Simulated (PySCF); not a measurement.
# Timings for C3H3F2NSi: B97-D, B3LYP and more

C3H3F2NSi (SMILES C=C(C#N)[SiH](F)F) has 10 atoms, and is taken here as neutral and with spin multiplicity 1. An NMR calculation at the B3LYP/pcSseg-1 level (141 basis functions) needed 9.9 s in PySCF, on 1 thread of an Arm Neoverse V1. Every run below took under a minute.

Neighbour distances include: Si–F 1.61 Å, Si–C 1.87 Å, C–N 1.16 Å, C–C 1.35 to 1.43 Å. NMR calculations, computed with PySCF 2.14.0 (with in-house routines). Settings: pcSseg-1 (141 functions); density fitting. Each one ran with 1 thread of an Arm Neoverse V1.

| Method | Mean C shielding (ppm) | Mean H shielding (ppm) | HOMO–LUMO gap (eV) | Wall time |
| --- | --- | --- | --- | --- |
| B97-D | 51.0 | 25.19 | 4.46 | 16 s |
| BLYP | 42.9 | 25.15 | 4.41 | 16 s |
| B3LYP | 44.8 | 25.12 | 6.06 | 9.9 s |
| CAM-B3LYP | 45.2 | 25.00 | 8.95 | 14 s |
| PBE0 | 49.4 | 24.86 | 6.50 | 9.9 s |

With matching settings and hardware, PBE0 took about 0.60 times as long as B97-D. A ratio under one can come from fewer iterations or a quieter host.

Each time is the wall time of a single run on a shared host, where other jobs can slow it. Results belong to these settings; their convergence is not shown here.
